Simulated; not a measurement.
# SiC28H36: results and run times by method

The system is a periodic cell of composition SiC28H36. A run at the HSE06 level (65 atoms, 1×1×1 k mesh) needed 7.3 min, on 7 threads of an Arm Neoverse V2.

Starting cell: 65 atoms, edges of 18.000 Å, angles of 90°. Relaxation of the atoms, computed with an electronic-structure code. Further output: populations. Settings: plane waves to 420 eV with PAW; a 1×1×1 k mesh; no spin polarisation. PBEsol took 1.9 min on 7 threads of an Arm Neoverse V2. Result: gap 4.27 eV.

Cell: 65 atoms, edges of 18.000 Å, angles of 90°. Its atoms' positions may differ from those above. Single point with forces, populations and analysis of states, run with an electronic-structure code. Settings: plane waves to 420 eV with PAW; a 1×1×1 k mesh; no spin polarisation. HSE06 took 7.3 min on 7 threads of an Arm Neoverse V2. Result: gap 5.20 eV, largest force 0.442 eV/Å.

Times are wall-clock times, each measured once on a host shared with other jobs, which makes it rough. The times of the program are those of a development build of December 2026. Gaps lie between the cell's highest filled and lowest empty level on the k mesh. Results belong to these settings; their convergence is not shown here.
